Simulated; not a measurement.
# C3H8Ge: results and run times by method

C3H8Ge has 12 atoms, and is taken here as neutral and with spin multiplicity 3, which need not be its ground state. A run at the PBE0-D4/def2-TZVP level (189 basis functions) finished in 12 s, on 4 threads of an Intel Xeon at 2.5 GHz. Every run below took under a minute.

Neighbour distances: Ge–C 1.94 to 1.96 Å, C–C 1.34 Å, Ge–H 1.54 Å, C–H 1.10 Å. Single points, computed with an electronic-structure code. Settings: def2-TZVP (189 functions); unrestricted; no search from other starts. Hardware for each run: 4 threads of an Intel Xeon at 2.5 GHz.

| Method | Energy (hartree) | Wall time | Notes |
| --- | --- | --- | --- |
| PBE-D4 | −2195.50974 | 7.0 s | started from an earlier run |
| r²SCAN-D4 | −2195.91863 | 11 s | started from an earlier run |
| PBE0-D4 | −2195.59151 | 12 s |  |

No ratio to PBE-D4 is drawn for r²SCAN-D4 or PBE0-D4, because of different settings or a start from an earlier run.

The PBE0-D4 run was launched with `dft run in.yaml --threads 4 --pin off --events-out ev --progress --plain --max-ram 3916MiB`.

Each time is the wall time of a single run on a shared host, where other jobs can slow it. The program was a development build of December 2026, and later builds may differ in speed. Results belong to these settings; their convergence is not shown here.
